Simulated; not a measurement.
# In4 at 6 levels of theory: results, times and hardware

In4 has 4 atoms, and is taken here as neutral and with spin multiplicity 3, which need not be its ground state. A run at the MP2/def2-TZVP level (200 basis functions) took 12 s, on 4 threads of an Intel Xeon Platinum 8488C (Sapphire Rapids), building on an earlier run. Every run below took under a minute.

Neighbour distances: In–In 2.96 Å. Single points, computed with an electronic-structure code. Settings: def2-TZVP (200 functions); unrestricted; no search from other starts; core potential; started from an earlier run. Each one ran with 4 threads of an Intel Xeon Platinum 8488C (Sapphire Rapids).

| Method | Energy (hartree) | Correlation energy (hartree) | Wall time | Notes |
| --- | --- | --- | --- | --- |
| PBE-D4 | −760.66107 | – | 3.6 s |  |
| r²SCAN-D4 | −760.90991 | – | 10 s |  |
| CAM-B3LYP-D4 | −760.51918 | – | 20 s |  |
| PBE0-D4 | −760.63437 | – | 8.0 s |  |
| PBE-QIDH | −759.79175 | – | 14 s | 16 frozen orbitals |
| MP2 | −758.00171 | −1.09833 | 12 s | 16 frozen orbitals |

No ratio to PBE-D4 is drawn for the higher levels, because of a start from an earlier run. ⟨S²⟩ of the unrestricted determinant reaches 2.81, against 2.00 for a pure spin state.

The MP2 run was launched with `dft run in.yaml --threads 4 --pin off --events-out ev --progress --plain --max-ram 4787MiB`.

Each time is the wall time of a single run on a host shared with other jobs, which makes it rough. The times of the program are those of a development build of December 2026. The results hold for the settings shown, and need not be converged.
